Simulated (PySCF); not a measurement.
# The cost of calculations on PmH4S4

PmH4S4 has 9 atoms, and is taken here with a charge of −1 and with spin multiplicity 1. A run at the B3LYP level (125 basis functions) needed 7.1 s in PySCF, on 2 threads of an Intel Xeon 6975P-C (Granite Rapids), building on an earlier run. Every run below took under a minute.

Neighbour distances: Pm–S 2.72 Å, S–H 1.35 Å. Single points with forces, computed with PySCF 2.14.0. Settings: Pm lcecp-1-SVP with ECP50, S def2-SVP, H def2-SVP (125 functions); density fitting; 4 f electrons in the core, outside the multiplicity; started from an earlier run. Each one ran with 2 threads of an Intel Xeon 6975P-C (Granite Rapids).

| Method | Energy (hartree) | HOMO–LUMO gap (eV) | Wall time |
| --- | --- | --- | --- |
| B3LYP | −1629.16619 | 5.41 | 7.1 s |
| TPSSh | −1629.16065 | 5.15 | 10 s |

No cost ratio is given, because of a start from an earlier run.

The B3LYP run was launched with `OMP_NUM_THREADS=2 python run.py`.

Each time is the wall time of a single run on a shared host, where other jobs can slow it. The results hold for the settings shown, and need not be converged.
